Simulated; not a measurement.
# The cost of calculations on C28H12N4Ni

C28H12N4Ni has 45 atoms, and is taken here as neutral and with spin multiplicity 1. A run at the RPA@PBE/def2-SVP level (539 basis functions) finished in 10 s, on one NVIDIA H100 GPU and 2 threads of an AMD EPYC 7R13 (Zen 3), building on an earlier run. Every run below took under a minute.

Neighbour distances: Ni–N 1.97 Å, C–N 1.38 Å, C–C 1.23 to 1.44 Å, C–H 1.08 to 1.09 Å. Single points, run with an electronic-structure code. Settings: no search from other starts; started from an earlier run. Hardware for each run: one NVIDIA H100 GPU and 2 threads of an AMD EPYC 7R13 (Zen 3).

| Method | Basis | Energy (hartree) | Correlation energy (hartree) | HOMO–LUMO gap (eV) | Wall time | Notes |
| --- | --- | --- | --- | --- | --- | --- |
| PBE-D4 | def2-TZVP (1109 functions) | −2800.14093 | – | 1.57 | 8.5 s | density fitting |
| r²SCAN-D4 | def2-SVP (539 functions) | −2799.55880 | – | 1.80 | 7.0 s | density fitting |
| B3LYP-D4 | def2-SVP (539 functions) | −2800.41641 | – | 2.63 | 4.6 s | density fitting |
| PBE0-D4 | def2-TZVP (1109 functions) | −2800.14311 | – | 2.85 | 11 s | density fitting |
| MP2 | def2-SVP (539 functions) | −2795.17317 | −4.64501 | – | 19 s | 37 frozen orbitals |
| RPA@PBE | def2-SVP (539 functions) | −2797.17958 | −7.03471 | – | 10 s | 37 frozen orbitals |

No ratio to PBE-D4/def2-TZVP is drawn for the higher levels, because of different settings or a start from an earlier run.

The RPA@PBE/def2-SVP run was launched with `dft run in.yaml --threads 2 --pin off --events-out ev --progress --plain --max-ram 22528MiB --backend cuda --devices 0, --max-vram 18GiB`.

Each time is the wall time of a single run on a host shared with other jobs, which makes it rough. Other jobs may have used the GPU too. The times of the program are those of a development build of December 2026. The results hold for the settings shown, and need not be converged.
